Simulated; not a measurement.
# What PBE and PBE0 cost for Ga3P2Cl3

Ga3P2Cl3 has 8 atoms, and is taken here with a charge of +1 and with spin multiplicity 2. A run at the PBE0-D4/cc-pVTZ-DK level (299 basis functions) took 8.5 s, on 4 threads of an Intel Xeon 6975P-C (Granite Rapids). Every run below took under ten seconds.

Neighbour distances: Ga–Ga 2.55 Å, Ga–Cl 2.14 to 2.47 Å, Ga–P 2.30 to 2.37 Å, P–P 2.31 Å. Single points, run with an electronic-structure code. Settings: no search from other starts. Each one ran with 4 threads of an Intel Xeon 6975P-C (Granite Rapids).

| Method | Basis | Energy (hartree) | Wall time | Notes |
| --- | --- | --- | --- | --- |
| PBE-D4 | def2-SVP (186 functions) | −7834.73446 | 2.8 s | unrestricted; started from an earlier run |
| PBE0-D4 | cc-pVTZ-DK (299 functions) | −7899.45457 | 8.5 s | restricted open-shell; density fitting; also forces |

No ratio is drawn from the two times, since the runs differ in settings.

The PBE0-D4/cc-pVTZ-DK run was launched with `dft run in.yaml --threads 4 --pin off --events-out ev --progress --plain --max-ram 4787MiB`.

Each time is the wall time of a single run on a shared host, where other jobs can slow it. The program was a development build of December 2026, and later builds may differ in speed. The results hold for the settings shown, and need not be converged.
